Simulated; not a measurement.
Timings for CHAlGaSi: HF and r²SCAN

CHAlGaSi (SMILES [Si][Al][CH][Ga]) has 5 atoms, and is taken here as neutral and with spin multiplicity 2. A run at the r²SCAN-D4/def2-SVP level (87 basis functions) needed 3.9 s, on 2 threads of an Arm Neoverse V1. Every run below took under a minute.

Neighbour distances: Ga–C 2.07 Å, Al–Si 2.37 Å, Al–C 1.92 Å, C–H 1.14 Å. Single points, computed with an electronic-structure code. Settings: unrestricted. Each one ran with 2 threads of an Arm Neoverse V1.

Method     Basis                    Energy (hartree)  Wall time  Notes
r²SCAN-D4  def2-SVP (87 functions)  −2494.80724       3.9 s      no search from other starts
HF         STO-3G (42 functions)    −2463.38828       11 s

No cost ratio is given, since the runs differ in settings. ⟨S²⟩ of the unrestricted determinant reaches 2.60, against 0.75 for a pure spin state.

The r²SCAN-D4/def2-SVP run was launched with:
    dft run input.yaml --threads 2 --pin off --max-ram 4350MiB --events-out events.jsonl --progress --plain --runs-dir runs

Times are wall-clock times, each measured once on a host shared with other jobs, which makes it rough. The program was a development build of December 2026, and later builds may differ in speed. Unless noted, its times include a search for a lower state from other starts. The results hold for the settings shown, and need not be converged.
